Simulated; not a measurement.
CH3MgN at 2 levels of theory: results, times and hardware

CH3MgN has 6 atoms, and is taken here as neutral and with spin multiplicity 1. A run at the r²SCAN-D4/def2-SVP level (61 basis functions) took 0.85 s, on 2 threads of an Arm Neoverse V2. Every run below took under ten seconds.

Neighbour distances: Mg–N 2.10 Å, C–N 1.31 Å, N–H 1.03 Å, C–H 1.08 to 1.09 Å. Single points, run with an electronic-structure code. Each run used 2 threads of an Arm Neoverse V2.

Method     Basis                    Energy (hartree)  Wall time  Notes
r²SCAN-D4  def2-SVP (61 functions)  −294.45837        0.85 s     no search from other starts
HF         STO-3G (22 functions)    −289.82118        0.08 s

No ratio is drawn from the two times, since the runs differ in settings.

The r²SCAN-D4/def2-SVP run was launched with:
    dft run input.yaml --threads 2 --pin off --max-ram 4350MiB --events-out events.jsonl --progress --plain --runs-dir runs

Times are wall-clock times, each measured once on a shared host, where other jobs can slow it. The program was a development build of December 2026, and later builds may differ in speed. Unless noted, its times include a search for a lower state from other starts. Results belong to these settings; their convergence is not shown here.
